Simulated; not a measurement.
# What PBE and RPA@PBE cost for GaAl2H

GaAl2H has 4 atoms, and is taken here as neutral and with spin multiplicity 3, which need not be its ground state. A run at the RPA@PBE/cc-pVTZ level (125 basis functions) took 22 s, on one NVIDIA H100 GPU and 2 threads of an AMD EPYC 7R13 (Zen 3). Every run below took under a minute.

Neighbour distances: Ga–Al 2.70 Å, Ga–H 1.62 Å. Single points, computed with an electronic-structure code. Settings: unrestricted.

| Method | Basis | Energy (hartree) | Correlation energy (hartree) | Wall time | Hardware | Notes |
| --- | --- | --- | --- | --- | --- | --- |
| BLYP | cc-pVDZ (68 functions) | −2410.27964 | – | 17 s | 1 thread, AMD EPYC 7R13 (Zen 3) |  |
| PBE | cc-pVDZ (68 functions) | −2409.63594 | – | 17 s | 1 thread, AMD EPYC 7R13 (Zen 3) |  |
| r²SCAN | cc-pVDZ (68 functions) | −2410.12135 | – | 46 s | 1 thread, AMD EPYC 7R13 (Zen 3) |  |
| HF | cc-pVDZ (68 functions) | −2407.55854 | – | 9.5 s | 1 thread, AMD EPYC 7R13 (Zen 3) |  |
| B3LYP | cc-pVDZ (68 functions) | −2410.28788 | – | 11 s | 1 thread, AMD EPYC 7R13 (Zen 3) |  |
| PBE0 | cc-pVDZ (68 functions) | −2409.71335 | – | 6.0 s | 1 thread, AMD EPYC 7R13 (Zen 3) |  |
| ωB97M-V | cc-pVDZ (68 functions) | −2410.05228 | – | 21 s | 1 thread, AMD EPYC 7R13 (Zen 3) |  |
| B2PLYP | cc-pVDZ (68 functions) | −2409.53340 | – | 8.0 s | 1 thread, AMD EPYC 7R13 (Zen 3) | 24 frozen orbitals |
| RPA@PBE | cc-pVDZ (68 functions) | −2407.84881 | −0.33384 | 20 s | 1 thread, AMD EPYC 7R13 (Zen 3) | 24 frozen orbitals |
| RPA@PBE | cc-pVTZ (125 functions) | −2407.98282 | −0.39059 | 22 s | 1 × NVIDIA H100 + 2 threads, AMD EPYC 7R13 (Zen 3) | 24 frozen orbitals |

No ratio to PBE/cc-pVDZ is drawn for the higher levels, because of different hardware or settings or searches for a lower state. ⟨S²⟩ of the unrestricted determinant reaches 2.26, against 2.00 for a pure spin state.

The RPA@PBE/cc-pVTZ run was launched with `dft run in.yaml --threads 2 --pin off --events-out ev --progress --plain --max-ram 24576MiB --backend cuda --devices 0, --max-vram 18GiB`.

Times are wall-clock times, each measured once on a shared host, where other jobs can slow it. Other jobs may have used the GPU too. The program was a development build of December 2026, and later builds may differ in speed. Unless noted, its times include a search for a lower state from other starts. The results hold for the settings shown, and need not be converged.
